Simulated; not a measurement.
# Tl3Sb2Br3 at 2 levels of theory: results, times and hardware

The system is a crystal of composition Tl3Sb2Br3. A run at the r²SCAN level (8 atoms, 6×6×4 k mesh) took 3.1 min, on 1 thread of an Arm Neoverse N1. Every run below took under five minutes.

Starting cell: 8 atoms, space group Pmmm, edges of 5.206, 5.249 and 10.283 Å, angles of 90°, 35.12 Å³ per atom. Relaxation of cell and atoms, run with an electronic-structure code. Settings: plane waves to 420 eV with PAW; a 3×2×2 k mesh; no spin polarisation. PBE took 2.8 min on 1 thread of an Arm Neoverse N1. Result: relaxed volume 34.52 Å³/atom, no gap.

Another cell: 8 atoms, space group Pmmm, edges of 5.464, 5.714 and 9.363 Å, angles of 90°, 36.54 Å³ per atom. Single point with forces and stress, computed with an electronic-structure code. Settings: plane waves to 500 eV with PAW; a 6×6×4 k mesh; no spin polarisation. r²SCAN took 3.1 min on 1 thread of an Arm Neoverse N1. Result: no gap, pressure −0.8 GPa, largest force 0.205 eV/Å.

The r²SCAN run was launched with `dft run input.yaml --threads 1 --pin off --max-ram 2560MiB --backend cpu --events-out ev --progress --plain --runs-dir out`.

Times are wall-clock times, each measured once on a shared host, where other jobs can slow it. The program was a development build of December 2026, and later builds may differ in speed. The 3×2×2 mesh is coarse, and a denser one would cost more. Results belong to these settings; their convergence is not shown here.
